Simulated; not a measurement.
Pb6S7 at 3 levels of theory: results, times and hardware

Pb6S7 has 13 atoms, and is taken here as neutral and with spin multiplicity 1. A run at the PBE0-D4/def2-SVP level (282 basis functions) took 30 s, on 4 threads of an Arm Neoverse V1, building on an earlier run.

Neighbour distances: Pb–S 2.55 to 2.97 Å, S–S 2.09 Å. Single points, computed with an electronic-structure code. Settings: def2-SVP (282 functions); no search from other starts; core potential; started from an earlier run. Hardware for each run: 4 threads of an Arm Neoverse V1.

Method     Energy (hartree)  HOMO–LUMO gap (eV)  Dipole (D)  Wall time  Notes
PBE-D4     −3943.39468       2.40                2.96        18 s       also forces
r²SCAN-D4  −3944.71690       2.74                –           40 s
PBE0-D4    −3943.40448       3.89                –           30 s

No ratio to PBE-D4 is drawn for r²SCAN-D4 or PBE0-D4, since the runs differ in settings.

The PBE0-D4 run was launched with:
    dft run in.yaml --threads 4 --pin off --events-out ev --progress --plain --max-ram 6963MiB

Each time is the wall time of a single run on a shared host, where other jobs can slow it. The program was a development build of December 2026, and later builds may differ in speed. Results belong to these settings; their convergence is not shown here.
